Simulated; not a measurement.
# CHAlBBrCl at 2 levels of theory: results, times and hardware

CHAlBBrCl (SMILES Cl[B][C][AlH][Br]) has 6 atoms, and is taken here as neutral and with spin multiplicity 2. A run at the r²SCAN-D4/def2-SVP level (101 basis functions) took 3.3 s, on 2 threads of an Intel Xeon at 2.7 GHz. Every run below took under ten seconds.

Neighbour distances include: Al–Br 2.26 Å, B–Cl 1.64 Å, Al–C 1.92 Å, B–C 1.38 Å. Single points, computed with an electronic-structure code. Settings: unrestricted. Hardware for each run: 2 threads of an Intel Xeon at 2.7 GHz.

| Method | Basis | Energy (hartree) | Wall time | Notes |
| --- | --- | --- | --- | --- |
| r²SCAN-D4 | def2-SVP (101 functions) | −3339.66999 | 3.3 s | no search from other starts |
| HF | STO-3G (47 functions) | −3300.62875 | 2.4 s |  |

No cost ratio is given, since the runs differ in settings. ⟨S²⟩ of the unrestricted determinant reaches 0.92, against 0.75 for a pure spin state.

The r²SCAN-D4/def2-SVP run was launched with `dft run input.yaml --threads 2 --pin off --max-ram 4350MiB --events-out events.jsonl --progress --plain --runs-dir runs`.

Each time is the wall time of a single run on a shared host, where other jobs can slow it. The program was a development build of December 2026, and later builds may differ in speed. Unless noted, its times include a search for a lower state from other starts. The results hold for the settings shown, and need not be converged.
